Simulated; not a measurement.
# The cost of calculations on C5H14OSn

C5H14OSn has 21 atoms, and is taken here as neutral and with spin multiplicity 1. A run at the RPA@PBE/def2-TZVP level (320 basis functions) took 6.5 s, on 4 threads of an AMD EPYC 9R45 (Zen 5), building on an earlier run. Every run below took under ten seconds.

Neighbour distances include: Sn–O 2.03 Å, Sn–C 2.16 to 2.17 Å, C–O 1.42 Å, C–C 1.53 Å. Single points, run with an electronic-structure code. Settings: def2-TZVP (320 functions); no search from other starts; core potential; started from an earlier run. Hardware for each run: 4 threads of an AMD EPYC 9R45 (Zen 5).

| Method | Energy (hartree) | Correlation energy (hartree) | HOMO–LUMO gap (eV) | Dipole (D) | Wall time | Notes |
| --- | --- | --- | --- | --- | --- | --- |
| PBE-D4 | −488.23833 | – | 4.90 | 1.58 | 2.5 s | also forces |
| r²SCAN-D4 | −488.51605 | – | 5.55 | – | 3.1 s |  |
| LC-ωPBE | −488.46978 | – | 11.98 | – | 2.6 s |  |
| PBE0-D4 | −488.28297 | – | 7.31 | – | 4.7 s |  |
| r²SCAN0-D4 | −488.45913 | – | 7.77 | – | 4.2 s |  |
| PBE-QIDH | −488.02559 | – | – | – | 6.0 s | 10 frozen orbitals |
| MP2 | −487.23217 | −1.42529 | – | – | 4.1 s | 10 frozen orbitals |
| RPA@PBE | −488.00952 | −2.28780 | – | – | 6.5 s | 10 frozen orbitals |

No ratio to PBE-D4 is drawn for the higher levels, since the runs differ in settings.

The RPA@PBE run was launched with `dft run in.yaml --threads 4 --pin off --events-out ev --progress --plain --max-ram 4787MiB`.

Each time is the wall time of a single run on a shared host, where other jobs can slow it. The program was a development build of December 2026, and later builds may differ in speed. The results hold for the settings shown, and need not be converged.
